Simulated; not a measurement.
# How long does HSE06 take for Al16AsN15?

The system is a supercell of composition Al16AsN15. A run at the HSE06 level (32 atoms, 1×1×1 shifted k mesh) needed 23 s, on one NVIDIA H100 GPU and 2 threads of an AMD EPYC 7R13 (Zen 3), building on an earlier run. Every run below took under a minute.

Cell: 32 atoms, edges of 6.260, 6.260 and 10.036 Å, angles of 90°, 90° and 120°, 10.65 Å³ per atom. Single points with forces, run with an electronic-structure code. Settings: a 1×1×1 shifted k mesh; no spin polarisation. Each run used one NVIDIA H100 GPU and 2 threads of an AMD EPYC 7R13 (Zen 3).

| Method | Basis | Gap (eV) | Largest force (eV/Å) | Wall time | Notes |
| --- | --- | --- | --- | --- | --- |
| LDA | PAW, 420 eV | 3.61 | 0.098 | 16 s |  |
| PBE | PAW, 550 eV | 3.69 | 0.031 | 13 s |  |
| r²SCAN | PAW, 500 eV | 4.25 | 0.152 | 18 s |  |
| HSE06 | PAW, 420 eV | 4.96 | 0.127 | 23 s | started from an earlier run; also populations and analysis of states |

No ratio to PBE is drawn for r²SCAN or HSE06, since the runs differ in settings. The gap is 1.35 eV wider with HSE06 than with LDA.

Each time is the wall time of a single run on a shared host, where other jobs can slow it. Other jobs may have used the GPU too. The times of the program are those of a development build of December 2026. Gaps lie between the cell's highest filled and lowest empty level on the k mesh. The 1×1×1 mesh is coarse, and a denser one would cost more. The results hold for the settings shown, and need not be converged.
